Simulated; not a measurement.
# What BLYP and CCSD(T) cost for C2H4BFO

C2H4BFO (SMILES C=C(F)BO) has 9 atoms, and is taken here as neutral and with spin multiplicity 1. A run at the CCSD(T)/def2-TZVPP level (211 basis functions) took 2.1 min, on 2 threads of an Arm Neoverse V2. Every run below took under five minutes.

Neighbour distances include: C–F 1.36 Å, B–O 1.35 Å, C–C 1.33 Å, B–C 1.56 Å. Single points, computed with an electronic-structure code. Each run used 2 threads of an Arm Neoverse V2.

| Method | Basis | Energy (hartree) | Correlation energy (hartree) | HOMO–LUMO gap (eV) | Dipole (D) | Wall time | Notes |
| --- | --- | --- | --- | --- | --- | --- | --- |
| BLYP-D4 | def2-TZVPP (211 functions) | −278.62840 | – | 4.46 | – | 2.4 s |  |
| revPBE-D4 | def2-TZVPP (211 functions) | −278.60732 | – | 4.48 | – | 2.2 s |  |
| B97M-V | def2-TZVPP (211 functions) | −278.63281 | – | 4.96 | – | 10 s |  |
| r²SCAN-D4 | def2-TZVPP (211 functions) | −278.53701 | – | 4.89 | 1.07 | 5.5 s | also forces |
| HSE06-D4 | def2-TZVPP (211 functions) | −278.36053 | – | 5.85 | – | 3.1 s |  |
| PBE0-D4 | def2-TZVPP (211 functions) | −278.37441 | – | 6.64 | – | 3.0 s |  |
| r²SCANh-D4 | def2-TZVPP (211 functions) | −278.52223 | – | 5.70 | – | 5.5 s |  |
| PBE-QIDH | def2-TZVPP (211 functions) | −278.32933 | – | – | – | 6.5 s | 5 frozen orbitals |
| MP2 | def2-QZVPP (405 functions) | −278.18181 | −0.97094 | – | – | 26 s | 5 frozen orbitals |
| RPA@PBE | def2-TZVPP (211 functions) | −278.56873 | −1.42634 | – | – | 6.0 s | 5 frozen orbitals |
| CCSD(T) | def2-TZVPP (211 functions) | −278.16036 | −0.96212 | – | – | 2.1 min | 5 frozen orbitals |

On like hardware and at like settings, PBE-QIDH/def2-TZVPP took about 2.7 times as long as BLYP-D4/def2-TZVPP, RPA@PBE/def2-TZVPP about 2.5 times and CCSD(T)/def2-TZVPP about 51 times. No ratio to BLYP-D4/def2-TZVPP is drawn for r²SCAN-D4/def2-TZVPP or MP2/def2-QZVPP, since the runs differ in settings.

The CCSD(T)/def2-TZVPP run was launched with `dft run in.yaml --threads 2 --pin off --events-out ev --progress --plain --max-ram 4352MiB`.

Each time is the wall time of a single run on a shared host, where other jobs can slow it. The program was a development build of December 2026, and later builds may differ in speed. Unless noted, its times include a search for a lower state from other starts. The results hold for the settings shown, and need not be converged.
